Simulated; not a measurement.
# How long does CCSD(T) take for C2H5OSi?

C2H5OSi has 9 atoms, and is taken here with a charge of +1 and with spin multiplicity 1. A run at the CCSD(T)/def2-TZVPP level (205 basis functions) took 65 s, on 2 threads of an Arm Neoverse V1. Every run below took under five minutes.

Neighbour distances include: Si–O 1.83 Å, Si–C 1.76 Å, C–C 1.35 Å, Si–H 1.47 Å. Single points, computed with an electronic-structure code. Settings: def2-TZVPP (205 functions). Each one ran with 2 threads of an Arm Neoverse V1.

| Method | Energy (hartree) | Correlation energy (hartree) | HOMO–LUMO gap (eV) | Wall time | Notes |
| --- | --- | --- | --- | --- | --- |
| PBE-D4 | −443.35535 | – | – | 2.1 s |  |
| r²SCAN-D4 | −443.57631 | – | – | 4.3 s |  |
| B3LYP-D4 | −443.71789 | – | – | 2.6 s |  |
| PBE0-D4 | −443.39226 | – | 7.37 | 2.9 s |  |
| ωB97M-V | −443.60796 | – | – | 9.0 s |  |
| CCSD(T) | −442.93908 | −0.71761 | – | 65 s | 8 frozen orbitals |

On like hardware and at like settings, r²SCAN-D4 took about 2.0 times as long as PBE-D4, ωB97M-V about 4.3 times and CCSD(T) about 31 times.

The CCSD(T) run was launched with `dft run in.yaml --threads 2 --pin off --events-out ev --progress --plain --max-ram 4352MiB`.

Each time is the wall time of a single run on a shared host, where other jobs can slow it. The times of the program are those of a development build of December 2026. Unless noted, its times include a search for a lower state from other starts. The results hold for the settings shown, and need not be converged.
